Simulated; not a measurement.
# Ga7Sb7H20: results and run times by method

Ga7Sb7H20 has 34 atoms, and is taken here as neutral and with spin multiplicity 3, which need not be its ground state. A run at the PBE0-D4/def2-SVP level (506 basis functions) needed 36 s, on one NVIDIA H100 GPU and 2 threads of an AMD EPYC 7R13 (Zen 3).

Neighbour distances: Ga–Sb 2.65 to 2.75 Å, Sb–H 1.72 Å, Ga–H 1.57 to 1.58 Å. Single points, computed with an electronic-structure code. Settings: def2-SVP (506 functions); unrestricted; density fitting; core potential. Each one ran with one NVIDIA H100 GPU and 2 threads of an AMD EPYC 7R13 (Zen 3).

| Method | Energy (hartree) | Wall time | Notes |
| --- | --- | --- | --- |
| PBE-D4 | −15164.07384 | 36 s | no search from other starts; started from an earlier run |
| PBE0-D4 | −15164.45105 | 36 s | no search from other starts |
| r²SCAN50-D4 | −15165.97915 | 1.9 min |  |

No ratio to PBE-D4 is drawn for PBE0-D4 or r²SCAN50-D4, since the runs differ in settings. A busy host probably lengthened the runs of PBE-D4 and PBE0-D4.

The PBE0-D4 run was launched with `dft run in.yaml --threads 2 --pin off --events-out ev --progress --plain --max-ram 32768MiB --backend cuda --devices 0, --max-vram 18GiB`.

Times are wall-clock times, each measured once on a shared host, where other jobs can slow it. Other jobs may have used the GPU too. The program was a development build of December 2026, and later builds may differ in speed. Unless noted, its times include a search for a lower state from other starts. The results hold for the settings shown, and need not be converged.
